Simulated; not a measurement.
# C6H14 at 2 levels of theory: results, times and hardware

C6H14 has 20 atoms, and is taken here with a charge of +1 and with spin multiplicity 2. A run at the B3LYP/6-31G* level (118 basis functions) took 1.8 min, on 1 thread of an Arm Neoverse V1.

Neighbour distances: C–C 1.52 to 1.53 Å, C–H 1.09 to 1.10 Å. Single points, run with an electronic-structure code. Settings: unrestricted. Hardware for each run: 1 thread of an Arm Neoverse V1.

| Method | Basis | Energy (hartree) | Wall time |
| --- | --- | --- | --- |
| HF | 3-21G (82 functions) | −233.68007 | 15 s |
| B3LYP | 6-31G* (118 functions) | −236.70205 | 1.8 min |

No ratio is drawn from the two times, since the runs differ in settings.

The B3LYP/6-31G* run was launched with `dft run in.yaml --threads 1 --pin off --max-ram 3480MiB --events-out events.jsonl --progress --plain --runs-dir runs`.

Each time is the wall time of a single run on a host shared with other jobs, which makes it rough. The program was a development build of December 2026, and later builds may differ in speed. Unless noted, its times include a search for a lower state from other starts. The results hold for the settings shown, and need not be converged.
